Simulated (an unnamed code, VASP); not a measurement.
# What PBE and B3LYP cost for Y2O3

The system is a periodic cell of composition Y2O3. A run at the B3LYP level (40 atoms, 1×1×1 shifted k mesh) took 54 s in the unnamed code, on 8 threads of an Arm Neoverse V1.

Cell: 40 atoms, space group Ia-3, edges of 9.229 Å, angles of 109.5°, 15.13 Å³ per atom. Single points, computed with the unnamed code. Settings: no spin polarisation.

| Method | Basis | k mesh | Gap (eV) | Pressure (GPa) | Largest force (eV/Å) | Wall time | Hardware | Notes |
| --- | --- | --- | --- | --- | --- | --- | --- | --- |
| LDA | PAW (an earlier set), 420 eV | 1×1×1 shifted | 5.04 | −8.4 | 0.166 | 3.2 s | 8 threads, Intel Xeon Platinum 8375C (Ice Lake) | also forces and stress |
| PBEsol | PAW (an earlier set), 420 eV | 1×1×1 shifted | 5.09 | −4.6 | 0.104 | 2.2 s | 8 threads, Intel Xeon Platinum 8375C (Ice Lake) | also forces and stress |
| r²SCAN | PAW (an earlier set), 500 eV | 1×1×1 shifted | 5.65 | −2.0 | 0.045 | 4.8 s | 8 threads, Intel Xeon Platinum 8375C (Ice Lake) | also forces and stress |
| B3LYP | PAW (an earlier set), 420 eV | 1×1×1 shifted | 7.11 | – | 0.058 | 54 s | 8 threads, Arm Neoverse V1 | also forces |
| HSE06 | PAW (an earlier set), 420 eV | 1×1×1 shifted | 6.75 | −3.0 | 0.075 | 47 s | 8 threads, Intel Xeon Platinum 8375C (Ice Lake) | also forces and stress |
| HSE06 | PAW (an earlier set), 420 eV | 4×4×4 | 5.60 | – | – | 3.5 min | 8 threads, Intel Xeon Platinum 8375C (Ice Lake) |  |
| PBE0 | PAW (an earlier set), 420 eV | 1×1×1 shifted | 7.51 | – | 0.074 | 64 s | 8 threads, Arm Neoverse V1 | also forces |

With matching settings and hardware, HSE06 (1×1×1 shifted mesh) took about 15 times as long as LDA. No ratio to LDA is drawn for the other higher levels, since the runs differ in hardware or settings. The gap is 2.07 eV wider with B3LYP than with LDA.

The cell is the same as above. Single points with forces and stress, computed with VASP 6.6.1. Settings: a 1×1×1 shifted k mesh; no spin polarisation; symmetry off. Hardware for each run: one NVIDIA H100 GPU and 1 MPI rank on an AMD EPYC 7R13 (Zen 3).

| Method | Basis | Gap (eV) | Pressure (GPa) | Largest force (eV/Å) | Notes |
| --- | --- | --- | --- | --- | --- |
| r²SCAN | PAW (O, Y_sv), 770 eV | 5.66 | −2.0 | 0.042 |  |
| HSE06 | PAW (O, Y_sv), 520 eV | 6.76 | −3.5 | 0.074 | PRECFOCK = Fast |

Starting cell: 40 atoms, space group Ia-3, edges of 9.230 Å, angles of 109.5°, 15.13 Å³ per atom. Relaxations of cell and atoms, run with the unnamed code. Settings: a 4×4×4 k mesh; no spin polarisation. Each one ran with 8 threads of an Intel Xeon at 2.5 GHz (Skylake/Cascade Lake).

| Method | Basis | Relaxed volume (Å³/atom) | Gap (eV) | Wall time |
| --- | --- | --- | --- | --- |
| PBE-D3(BJ) | PAW, 420 eV | 14.87 | 4.20 | 2.7 min |
| r²SCAN | PAW, 500 eV | 14.93 | 4.67 | 4.1 min |

No ratio is drawn from the two times, since the runs differ in settings.

The B3LYP run was launched with `dft run input.yaml --threads 8 --pin off --max-ram 18841MiB --backend cpu --events-out ev --progress --plain --runs-dir out`.

Times are wall-clock times, each measured once on a shared host, where other jobs can slow it. Other jobs may have used the GPU too. The unnamed code was a development build of December 2026, and later builds may differ in speed. Gaps are read on the k mesh, which can miss the band edges. The 1×1×1 mesh is coarse, and a denser one would cost more. Results belong to these settings; their convergence is not shown here.
